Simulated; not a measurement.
# Ta23GeO60 at 2 levels of theory: results, times and hardware

The system is a supercell of composition Ta23GeO60 with a charge of −1 per cell. A run at the HSE06 level (84 atoms, 1×1×1 k mesh) needed 4.2 min, on 8 threads of an Arm Neoverse V2, building on an earlier run.

Cell: 84 atoms, edges of 13.272, 13.272 and 10.709 Å, angles of 90°, 90° and 50.9°, 17.42 Å³ per atom. Single points with forces, populations and analysis of states, computed with an electronic-structure code. Settings: plane waves to 420 eV with PAW (an earlier set); no spin polarisation; started from an earlier run. Each run used 8 threads of an Arm Neoverse V2.

| Method | k mesh | Gap (eV) | Largest force (eV/Å) | Wall time |
| --- | --- | --- | --- | --- |
| PBEsol | 2×2×2 shifted | 3.03 | 0.087 | 2.2 min |
| HSE06 | 1×1×1 | 4.44 | 0.339 | 4.2 min |

No cost ratio is given, since the runs differ in settings.

The HSE06 run was launched with `dft run input.yaml --threads 8 --pin off --max-ram 19783MiB --backend cpu --events-out ev --progress --plain --runs-dir out`.

Times are wall-clock times, each measured once on a host shared with other jobs, which makes it rough. The times of the program are those of a development build of December 2026. Gaps lie between the cell's highest filled and lowest empty level on the k mesh. The results hold for the settings shown, and need not be converged.
